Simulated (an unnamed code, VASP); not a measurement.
# The cost of calculations on AgF

The system is a crystal of composition AgF. A run at the HSE06 level (2 atoms, 6×6×6 k mesh) finished in 17 min in VASP, with 1 MPI rank on an Intel Xeon Platinum 8488C (Sapphire Rapids).

Cell: 2 atoms, space group Fm-3m, edges of 3.479 Å, angles of 60°, 14.88 Å³ per atom. Single points, computed with VASP 6.6.1. Settings: no spin polarisation.
- PBE (plane waves to 600 eV with PAW (Ag, F); 6×6×6 mesh): 4.7 s with 1 MPI rank on an Intel Xeon 6975P-C (Granite Rapids); no gap, pressure 3.9 GPa
- r²SCAN (plane waves to 660 eV with PAW (Ag, F); 2×2×2 mesh): 11 s with 1 MPI rank on an Intel Xeon 6975P-C (Granite Rapids); gap 0.02 eV, pressure 1.9 GPa
- HSE06 (plane waves to 520 eV with PAW (Ag, F); 6×6×6 mesh): 17 min with 1 MPI rank on an Intel Xeon Platinum 8488C (Sapphire Rapids); gap 1.30 eV, pressure 3.1 GPa

No ratio to PBE is drawn for r²SCAN or HSE06, since the runs differ in hardware or settings. The times of r²SCAN and HSE06 include a first step with PBE, which took 2.6 s and 5.1 s.

Starting cell: 2 atoms, space group Fm-3m, edges of 3.547 Å, angles of 60°, 15.77 Å³ per atom. Relaxations of cell and atoms, run with the unnamed code. Settings: a 20×20×20 k mesh; no spin polarisation.
- PBE (plane waves to 420 eV with PAW; also fields on a grid): relaxed volume 15.84 Å³/atom, no gap
- r²SCAN (plane waves to 500 eV with PAW): relaxed volume 14.90 Å³/atom, no gap

Each step of the HSE06 run was launched with `mpirun -np 1 vasp_std > vasp.out`.

Times are wall-clock times, each measured once on a shared host, where other jobs can slow it. Gaps are read on the k mesh, which can miss the band edges. The 2×2×2 mesh is coarse, and a denser one would cost more. Results belong to these settings; their convergence is not shown here.
